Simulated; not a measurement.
# CHFMgSi: results and run times by method

CHFMgSi (SMILES F[Si]1=[CH][Mg]1) has 5 atoms, and is taken here as neutral and with spin multiplicity 1. A run at the CCSD(T)/def2-TZVPP level (150 basis functions) took 64 s, on 1 thread of an Arm Neoverse V1. Every run below took under five minutes.

Neighbour distances include: Mg–Si 2.41 Å, Si–F 1.64 Å, Si–C 1.76 Å, Mg–C 2.03 Å. Single points, run with an electronic-structure code. Hardware for each run: 1 thread of an Arm Neoverse V1.
- PBE0 (def2-TZVPD, 164 functions; also forces): 6.9 s; energy −627.77662 hartree, HOMO–LUMO gap 3.00 eV, dipole 6.33 D
- CCSD(T) (def2-TZVPP, 150 functions; 8 frozen orbitals): 64 s; energy −627.20853 hartree, correlation energy −0.77503 hartree

No ratio is drawn from the two times, since the runs differ in settings.

The CCSD(T)/def2-TZVPP run was launched with `dft run input.yaml --threads 1 --pin off --max-ram 2610MiB --events-out events.jsonl --progress --plain --runs-dir runs`.

Times are wall-clock times, each measured once on a shared host, where other jobs can slow it. The times of the program are those of a development build of December 2026. Unless noted, its times include a search for a lower state from other starts. The results hold for the settings shown, and need not be converged.
